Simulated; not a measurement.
# Timings for C12H9NO2Te: r²SCAN, B2PLYP and more

C12H9NO2Te (SMILES O=C(O)Cc1c[te]c2c1[nH]c1ccccc12) has 25 atoms, and is taken here as neutral and with spin multiplicity 1. A run at the B2PLYP/def2-TZVP level (569 basis functions) took 22 s, on 8 threads of an Intel Xeon Platinum 8375C (Ice Lake). Every run below took under a minute.

Neighbour distances include: C–Te 2.09 to 2.10 Å, C–O 1.21 to 1.37 Å, C–N 1.38 to 1.39 Å, C–C 1.38 to 1.52 Å. Single points, computed with an electronic-structure code. Settings: def2-TZVP (569 functions); core potential.
- PBE0-D4: 27 s on 8 threads of an Intel Xeon Platinum 8259CL (Cascade Lake); energy −935.46257 hartree
- B2PLYP (19 frozen orbitals; no search from other starts): 22 s on 8 threads of an Intel Xeon Platinum 8375C (Ice Lake); energy −935.46772 hartree

No cost ratio is given, since the runs differ in hardware and settings.

Another geometry was used too. Neighbour distances include: C–Te 2.07 to 2.09 Å, C–O 1.20 to 1.34 Å, C–N 1.37 Å, C–C 1.35 to 1.51 Å. Single point, run with an electronic-structure code. Settings: def2-SVP (281 functions); no search from other starts; core potential. r²SCAN-D4 took 6.3 s on 8 threads of an Intel Xeon Platinum 8259CL (Cascade Lake). Result: energy −935.19010 hartree, HOMO–LUMO gap 3.30 eV.

The B2PLYP/def2-TZVP run was launched with `dft run input.yaml --threads 8 --pin off --max-ram 27840MiB --events-out events.jsonl --progress --plain --runs-dir runs`.

Each time is the wall time of a single run on a shared host, where other jobs can slow it. The times of the program are those of a development build of December 2026. Unless noted, its times include a search for a lower state from other starts. Results belong to these settings; their convergence is not shown here.
